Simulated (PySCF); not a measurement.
# How long does PBE0 take for C4H9FOSi?

C4H9FOSi (SMILES CC(=CO[SiH3])CF) has 16 atoms, and is taken here as neutral and with spin multiplicity 1. A TDDFT calculation at the PBE0/def2-SVPD level (222 basis functions) took 40 s in PySCF, on 1 thread of an AMD EPYC 7R43 (Zen 3). Every run below took under five minutes.

Neighbour distances include: Si–O 1.63 Å, C–F 1.38 Å, C–O 1.35 Å, C–C 1.33 to 1.50 Å. TDDFT calculations with polarisability, run with PySCF 2.14.0 (with in-house routines). Settings: density fitting. Hardware for each run: 1 thread of an AMD EPYC 7R43 (Zen 3).
- revPBE (ANO-RCC-VDZP, 147 functions; 3 singlets and 2 triplets): 95 s; lowest singlet excitation 4.76 eV, HOMO–LUMO gap 4.74 eV
- PBE0 (def2-SVPD, 222 functions; 6 singlets and 2 triplets; also fields on a grid): 40 s; lowest singlet excitation 5.52 eV, HOMO–LUMO gap 6.66 eV

No ratio is drawn from the two times, since the runs differ in settings.

Each time is the wall time of a single run on a host shared with other jobs, which makes it rough. The results hold for the settings shown, and need not be converged.
